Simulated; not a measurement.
# What PBEsol and HSE06 cost for Mg3Mn29O32

The system is a periodic cell of composition Mg3Mn29O32. A run at the HSE06 level (64 atoms, 1×1×1 shifted k mesh) took 1.7 min, on one NVIDIA H100 GPU and 4 threads of an AMD EPYC 7R13 (Zen 3). Every run below took under five minutes.

Cell: 64 atoms, space group P1, edges of 8.711 Å, angles of 90°, 10.33 Å³ per atom. Single points with forces, populations and analysis of states, run with an electronic-structure code. Settings: a 1×1×1 shifted k mesh; spin-polarised; symmetry off. Hardware for each run: one NVIDIA H100 GPU and 4 threads of an AMD EPYC 7R13 (Zen 3).

| Method | Basis | Gap (eV) | Largest force (eV/Å) | Net moment (μB) | Wall time | Notes |
| --- | --- | --- | --- | --- | --- | --- |
| PBEsol | PAW, 420 eV | 0.11 | 4.674 | 5.00 | 15 s | also stress |
| r²SCAN | PAW, 500 eV | 0.43 | 5.904 | 5.00 | 28 s |  |
| HSE06 | PAW, 420 eV | 1.67 | 6.360 | 5.00 | 1.7 min |  |

No ratio to PBEsol is drawn for r²SCAN or HSE06, since the runs differ in settings. From PBEsol to HSE06 the gap goes from 0.11 to 1.67 eV. The forces show that the atoms are well away from equilibrium.

The HSE06 run was launched with `dft run in.yaml --threads 4 --pin off --max-ram 42750MiB --runs-dir r --events-out ev --progress --plain --backend cuda --devices 0, --max-vram 37GiB`.

Times are wall-clock times, each measured once on a shared host, where other jobs can slow it. Other jobs may have used the GPU too. The program was a development build of December 2026, and later builds may differ in speed. With spin, its times can include a search for a lower state. Gaps are read on the k mesh, which can miss the band edges. The 1×1×1 mesh is coarse, and a denser one would cost more. The results hold for the settings shown, and need not be converged.
